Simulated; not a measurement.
The cost of calculations on AlSiS

AlSiS has 3 atoms, and is taken here with a charge of +1 and with spin multiplicity 3, which need not be its ground state. A run at the CCSDT(Q)/cc-pVTZ level (102 basis functions) finished in 32 s, on one NVIDIA H100 GPU and 2 threads of an AMD EPYC 7R13 (Zen 3).

Neighbour distances: Si–S 2.21 Å, Al–S 2.22 Å, Al–Si 2.36 Å. Single points, computed with an electronic-structure code. Settings: cc-pVTZ (102 functions); unrestricted.

Method    Energy (hartree)  Correlation energy (hartree)  Wall time  Hardware                                            Notes
PBE       −929.39643        –                             14 s       1 × NVIDIA H100 + 2 threads, AMD EPYC 7R13 (Zen 3)
r²SCAN    −929.76502        –                             15 s       1 × NVIDIA H100 + 2 threads, AMD EPYC 7R13 (Zen 3)  also forces
HF        −928.15245        –                             7.5 s      1 thread, AMD EPYC 7R13 (Zen 3)
B3LYP     −929.89316        –                             11 s       1 × NVIDIA H100 + 2 threads, AMD EPYC 7R13 (Zen 3)
PBE0      −929.47115        –                             16 s       1 × NVIDIA H100 + 2 threads, AMD EPYC 7R13 (Zen 3)  also forces
ωB97M-V   −929.79124        –                             15 s       1 × NVIDIA H100 + 2 threads, AMD EPYC 7R13 (Zen 3)  also forces
PBE-QIDH  −929.20318        –                             10 s       1 × NVIDIA H100 + 2 threads, AMD EPYC 7R13 (Zen 3)  15 frozen orbitals
RPA@PBE   −928.64306        −0.52526                      11 s       1 × NVIDIA H100 + 2 threads, AMD EPYC 7R13 (Zen 3)  15 frozen orbitals
CCSD(T)   −928.48547        −0.33299                      11 s       1 × NVIDIA H100 + 2 threads, AMD EPYC 7R13 (Zen 3)  15 frozen orbitals; also forces
CCSDT(Q)  −928.48881        −0.33632                      32 s       1 × NVIDIA H100 + 2 threads, AMD EPYC 7R13 (Zen 3)  15 frozen orbitals

No ratio to PBE is drawn for the higher levels, because of different settings or searches for a lower state. CCSDT(Q) lies 3.34 millihartree below CCSD(T).

The CCSDT(Q) run was launched with:
    dft run in.yaml --threads 2 --pin off --events-out ev --progress --plain --max-ram 24576MiB --backend cuda --devices 0, --max-vram 18GiB

Each time is the wall time of a single run on a host shared with other jobs, which makes it rough. Other jobs may have used the GPU too. The program was a development build of December 2026, and later builds may differ in speed. Unless noted, its times include a search for a lower state from other starts. The results hold for the settings shown, and need not be converged.
